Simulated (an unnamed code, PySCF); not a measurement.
# C4H8N2Si: results and run times by method

C4H8N2Si (SMILES Cc1ccn([SiH3])n1) has 15 atoms, and is taken here as neutral and with spin multiplicity 1. A run at the CCSD(T)/def2-SVP level (142 basis functions) needed 14 s in the unnamed code, on 2 threads of an Intel Xeon 6975P-C (Granite Rapids).

Neighbour distances include: Si–N 1.78 Å, N–N 1.35 Å, C–N 1.32 to 1.36 Å, C–C 1.38 to 1.49 Å. Single points, computed with the unnamed code. Hardware for each run: 2 threads of an Intel Xeon 6975P-C (Granite Rapids).
- MP2 (def2-TZVPP, 340 functions; 11 frozen orbitals): 9.6 s; energy −555.24347 hartree, correlation energy −1.18040 hartree
- CCSD(T) (def2-SVP, 142 functions; 11 frozen orbitals): 14 s; energy −554.72103 hartree, correlation energy −1.05751 hartree

No ratio is drawn from the two times, since the runs differ in settings.

Another geometry was used too. Neighbour distances include: Si–N 1.68 Å, N–N 1.32 Å, C–N 1.28 to 1.37 Å, C–C 1.44 to 1.50 Å. TDDFT calculation with polarisability and fields on a grid, computed with PySCF 2.14.0 (with in-house routines). Settings: def2-SVPD (208 functions); density fitting; ωB97X-D (5 singlets and 2 triplets). Result: lowest singlet excitation 5.89 eV, HOMO–LUMO gap 10.34 eV.

Another geometry was used too. Neighbour distances include: Si–N 1.75 Å, N–N 1.35 Å, C–N 1.32 to 1.35 Å, C–C 1.37 to 1.49 Å. Single point, computed with the unnamed code. Settings: def2-SVP (142 functions); no search from other starts. r²SCAN-D4 took 1.7 s on 2 threads of an Intel Xeon 6975P-C (Granite Rapids). Result: energy −555.76323 hartree, HOMO–LUMO gap 5.68 eV.

The CCSD(T)/def2-SVP run was launched with `dft run input.yaml --threads 2 --pin off --max-ram 5220MiB --events-out events.jsonl --progress --plain --runs-dir runs`.

Each time is the wall time of a single run on a shared host, where other jobs can slow it. The unnamed code was a development build of December 2026, and later builds may differ in speed. Unless noted, its times include a search for a lower state from other starts. Results belong to these settings; their convergence is not shown here.
